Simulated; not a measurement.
C4H9ClSi at 2 levels of theory: results, times and hardware

C4H9ClSi (SMILES C=CCC[SiH2]Cl) has 15 atoms, and is taken here as neutral and with spin multiplicity 1. A run at the r²SCAN-D4/def2-SVP level (137 basis functions) finished in 1.4 s, on 4 threads of an Arm Neoverse V2. Every run below took under ten seconds.

Neighbour distances include: Si–Cl 2.02 Å, Si–C 1.90 Å, C–C 1.32 to 1.53 Å, Si–H 1.46 Å. Single points, run with an electronic-structure code. Each run used 4 threads of an Arm Neoverse V2.

Method     Basis                     Energy (hartree)  Wall time  Notes
r²SCAN-D4  def2-SVP (137 functions)  −907.05317        1.4 s      no search from other starts
HF         STO-3G (47 functions)     −895.07936        0.14 s

No cost ratio is given, since the runs differ in settings.

The r²SCAN-D4/def2-SVP run was launched with:
    dft run input.yaml --threads 4 --pin off --max-ram 7830MiB --events-out events.jsonl --progress --plain --runs-dir runs

Times are wall-clock times, each measured once on a shared host, where other jobs can slow it. The program was a development build of December 2026, and later builds may differ in speed. Unless noted, its times include a search for a lower state from other starts. The results hold for the settings shown, and need not be converged.
